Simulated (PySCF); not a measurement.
# The cost of calculations on WNH2Cl5

WNH2Cl5 has 9 atoms, and is taken here as neutral and with spin multiplicity 1. A run at the CCSD(T)/def2-SVP level (146 basis functions) finished in 11 min in PySCF, on 2 threads of an AMD EPYC 7R43 (Zen 3).

Neighbour distances: W–Cl 2.29 to 2.32 Å, W–N 1.94 Å, N–H 1.01 Å. Single points, run with PySCF 2.14.0. Settings: density fitting; core potential. Hardware for each run: 2 threads of an AMD EPYC 7R43 (Zen 3).

| Method | Basis | Energy (hartree) | Correlation energy (hartree) | HOMO–LUMO gap (eV) | Dipole (D) | Wall time | Notes |
| --- | --- | --- | --- | --- | --- | --- | --- |
| PBE-D4 | def2-TZVPP (325 functions) | −2423.46757 | – | 1.77 | 3.29 | 80 s |  |
| SVWN5 | def2-TZVPP (325 functions) | −2416.48331 | – | 1.73 | 3.30 | 55 s |  |
| r²SCAN-D4 | def2-TZVPP (325 functions) | −2424.27265 | – | 2.04 | 3.43 | 2.4 min |  |
| B3LYP-D4 | def2-TZVPP (325 functions) | −2424.50641 | – | 3.24 | 3.42 | 62 s |  |
| PBE0-D4 | def2-TZVPP (325 functions) | −2423.57255 | – | 3.65 | 3.48 | 69 s |  |
| ωB97M-V | def2-TZVPP (325 functions) | −2424.15095 | – | 7.75 | 3.58 | 3.7 min |  |
| PBE-QIDH | def2-TZVPP (325 functions) | −2423.03660 | – | – | – | 53 s | 26 frozen orbitals |
| MP2 | def2-TZVPP (325 functions) | −2421.47452 | −1.71875 | – | – | 22 s | 26 frozen orbitals |
| CCSD(T) | def2-SVP (146 functions) | −2420.18103 | −1.32014 | – | – | 11 min | 26 frozen orbitals |

At the same numerical settings on the same kind of machine, ωB97M-V/def2-TZVPP took about 2.7 times as long as PBE-D4/def2-TZVPP, PBE-QIDH/def2-TZVPP about 0.66 times and MP2/def2-TZVPP about 0.28 times. A ratio under one can come from fewer iterations or a quieter host. No ratio to PBE-D4/def2-TZVPP is drawn for CCSD(T)/def2-SVP, since the runs differ in settings.

The CCSD(T)/def2-SVP run was launched with `python input.py`.

Each time is the wall time of a single run on a shared host, where other jobs can slow it. The results hold for the settings shown, and need not be converged.
